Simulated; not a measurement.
# The cost of calculations on C3H10Si2

C3H10Si2 (SMILES [SiH3]CC1C[SiH2]1) has 15 atoms, and is taken here as neutral and with spin multiplicity 1. A run at the CCSD(T)/def2-TZVPP level (317 basis functions) needed 22 min, on 4 threads of an Arm Neoverse V1.

Neighbour distances: Si–C 1.85 to 1.88 Å, C–C 1.51 to 1.54 Å, Si–H 1.48 to 1.49 Å, C–H 1.09 to 1.10 Å. Single points, run with an electronic-structure code. Each run used 4 threads of an Arm Neoverse V1.

| Method | Basis | Energy (hartree) | Correlation energy (hartree) | HOMO–LUMO gap (eV) | Dipole (D) | Wall time | Notes |
| --- | --- | --- | --- | --- | --- | --- | --- |
| LDA | def2-TZVPP (317 functions) | −695.85746 | – | 4.86 | – | 2.3 s |  |
| BLYP-D4 | def2-TZVPP (317 functions) | −699.27347 | – | 4.88 | – | 4.0 s |  |
| B97M-V | def2-TZVPP (317 functions) | −699.19305 | – | 5.30 | – | 17 s |  |
| r²SCAN-D4 | def2-TZVPP (317 functions) | −699.20750 | – | 5.39 | 0.69 | 9.0 s | also forces |
| BHLYP-D4 | def2-TZVPP (317 functions) | −699.26955 | – | 8.54 | – | 6.0 s |  |
| HSE06-D4 | def2-TZVPP (317 functions) | −698.92813 | – | 6.02 | – | 6.5 s |  |
| PBE0-D4 | def2-TZVPP (317 functions) | −698.95015 | – | 6.78 | – | 6.0 s |  |
| B2PLYP | def2-TZVPP (317 functions) | −698.97101 | – | – | – | 11 s | 13 frozen orbitals |
| MP2 | def2-QZVPP (611 functions) | −698.14642 | −0.82165 | – | – | 55 s | 13 frozen orbitals |
| RPA@PBE | def2-TZVPP (317 functions) | −698.60817 | −1.36797 | – | – | 11 s | 13 frozen orbitals |
| CCSD(T) | def2-TZVPP (317 functions) | −698.17235 | −0.87109 | – | – | 22 min | 13 frozen orbitals |

On like hardware and at like settings, B2PLYP/def2-TZVPP took about 4.8 times as long as LDA/def2-TZVPP, RPA@PBE/def2-TZVPP about 4.6 times and CCSD(T)/def2-TZVPP about 570 times. No ratio to LDA/def2-TZVPP is drawn for r²SCAN-D4/def2-TZVPP or MP2/def2-QZVPP, since the runs differ in settings.

The CCSD(T)/def2-TZVPP run was launched with `dft run in.yaml --threads 4 --pin off --events-out ev --progress --plain --max-ram 10444MiB`.

Times are wall-clock times, each measured once on a host shared with other jobs, which makes it rough. The times of the program are those of a development build of December 2026. Unless noted, its times include a search for a lower state from other starts. The results hold for the settings shown, and need not be converged.
